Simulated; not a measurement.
# C3H11NSn: results and run times by method

C3H11NSn (SMILES CC(C)[NH][SnH3]) has 16 atoms, and is taken here as neutral and with spin multiplicity 1. A run at the CCSD(T)/def2-SVP level (137 basis functions) finished in 31 s, on 4 threads of an Arm Neoverse V1. Every run below took under a minute.

Neighbour distances include: Sn–N 2.03 Å, C–N 1.46 Å, C–C 1.52 Å, Sn–H 1.70 to 1.72 Å. Single points, run with an electronic-structure code. Settings: core potential. Each one ran with 4 threads of an Arm Neoverse V1.

| Method | Basis | Energy (hartree) | Correlation energy (hartree) | HOMO–LUMO gap (eV) | Dipole (D) | Wall time | Notes |
| --- | --- | --- | --- | --- | --- | --- | --- |
| LDA | def2-TZVPP (328 functions) | −388.08247 | – | 4.31 | – | 2.3 s |  |
| revPBE-D4 | def2-TZVPP (328 functions) | −390.05855 | – | 4.44 | – | 3.6 s |  |
| B97M-V | def2-TZVPP (328 functions) | −390.03712 | – | 4.93 | – | 19 s |  |
| r²SCAN-D4 | def2-TZVPP (328 functions) | −390.00876 | – | 5.05 | 0.71 | 9.0 s | also forces |
| HSE06-D4 | def2-TZVPP (328 functions) | −389.82081 | – | 5.74 | – | 9.0 s |  |
| PBE0-D4 | def2-TZVPP (328 functions) | −389.83445 | – | 6.50 | – | 7.5 s |  |
| ωB97X-V | def2-TZVPP (328 functions) | −389.96992 | – | 10.66 | – | 18 s |  |
| PBE-QIDH | def2-TZVPP (328 functions) | −389.60885 | – | – | – | 15 s | 8 frozen orbitals |
| MP2 | def2-TZVPP (328 functions) | −388.93582 | −1.08698 | – | – | 12 s | 8 frozen orbitals |
| RPA@PBE | def2-TZVPP (328 functions) | −389.54190 | −1.75651 | – | – | 17 s | 8 frozen orbitals |
| CCSD(T) | def2-SVP (137 functions) | −388.46843 | −0.82544 | – | – | 31 s | 8 frozen orbitals |

On like hardware and at like settings, PBE-QIDH/def2-TZVPP took about 6.6 times as long as LDA/def2-TZVPP, MP2/def2-TZVPP about 5.1 times and RPA@PBE/def2-TZVPP about 7.5 times. No ratio to LDA/def2-TZVPP is drawn for r²SCAN-D4/def2-TZVPP or CCSD(T)/def2-SVP, since the runs differ in settings.

The CCSD(T)/def2-SVP run was launched with `dft run in.yaml --threads 4 --pin off --events-out ev --progress --plain --max-ram 11315MiB`.

Each time is the wall time of a single run on a host shared with other jobs, which makes it rough. The program was a development build of December 2026, and later builds may differ in speed. Unless noted, its times include a search for a lower state from other starts. Results belong to these settings; their convergence is not shown here.
